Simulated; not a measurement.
# C2H6MoOS: results and run times by method

C2H6MoOS has 11 atoms, and is taken here with a charge of +1 and with spin multiplicity 2. A run at the PBE0/def2-TZVPD level (254 basis functions) finished in 64 s, on 2 threads of an Arm Neoverse V1.

Neighbour distances: Mo–S 2.11 Å, Mo–O 1.66 Å, Mo–C 2.09 Å, C–H 1.10 to 1.11 Å. Single point, run with an electronic-structure code. Settings: def2-TZVPD (254 functions); unrestricted; core potential. PBE0 took 64 s on 2 threads of an Arm Neoverse V1. Result: energy −620.92830 hartree.

Another geometry was used too. Neighbour distances: Mo–S 2.11 Å, Mo–O 1.88 Å, Mo–C 2.06 to 2.29 Å, C–H 0.97 to 1.25 Å. The geometry need not be a minimum. Single point with forces, computed with an electronic-structure code. Settings: ANO-RCC-VTZP (276 functions); unrestricted. LC-ωPBE took 74 s on 4 threads of an Arm Neoverse V1. Result: energy −4601.91559 hartree.

⟨S²⟩ of the unrestricted determinant reaches 1.01, against 0.75 for a pure spin state.

The PBE0/def2-TZVPD run was launched with `dft run input.yaml --threads 2 --pin off --max-ram 5220MiB --events-out events.jsonl --progress --plain --runs-dir runs`.

Times are wall-clock times, each measured once on a shared host, where other jobs can slow it. The times of the program are those of a development build of December 2026. Unless noted, its times include a search for a lower state from other starts. The results hold for the settings shown, and need not be converged.
